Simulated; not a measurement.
# CaMgO2: results and run times by method

The system is a periodic cell of composition CaMgO2. A run at the HSE06 level (64 atoms, 1×1×1 shifted k mesh) took 32 s, on one NVIDIA H100 GPU and 4 threads of an AMD EPYC 7R13 (Zen 3). Every run below took under a minute.

Cell: 64 atoms, space group P1, edges of 9.043 Å, angles of 90°, 11.55 Å³ per atom. Single point with forces, populations and analysis of states, run with an electronic-structure code. Settings: plane waves to 420 eV with PAW; a 1×1×1 shifted k mesh; no spin polarisation; symmetry off. HSE06 took 32 s on one NVIDIA H100 GPU and 4 threads of an AMD EPYC 7R13 (Zen 3). Result: gap 6.83 eV, largest force 0.135 eV/Å.

Starting cell: 64 atoms, space group P1, edges of 8.982 Å, angles of 90°, 11.32 Å³ per atom. Relaxation of the atoms and part of the cell, run with an electronic-structure code. Further output: populations. Settings: plane waves to 420 eV with PAW; a 1×1×1 shifted k mesh; no spin polarisation; symmetry off. PBEsol took 18 s on one NVIDIA H100 GPU and 4 threads of an AMD EPYC 7R13 (Zen 3). Result: relaxed volume 11.55 Å³/atom, gap 4.97 eV.

The HSE06 run was launched with `dft run in.yaml --threads 4 --pin off --max-ram 42750MiB --runs-dir r --events-out ev --progress --plain --backend cuda --devices 0, --max-vram 37GiB`.

Each time is the wall time of a single run on a host shared with other jobs, which makes it rough. Other jobs may have used the GPU too. The program was a development build of December 2026, and later builds may differ in speed. Gaps are read on the k mesh, which can miss the band edges. The 1×1×1 mesh is coarse, and a denser one would cost more. The results hold for the settings shown, and need not be converged.
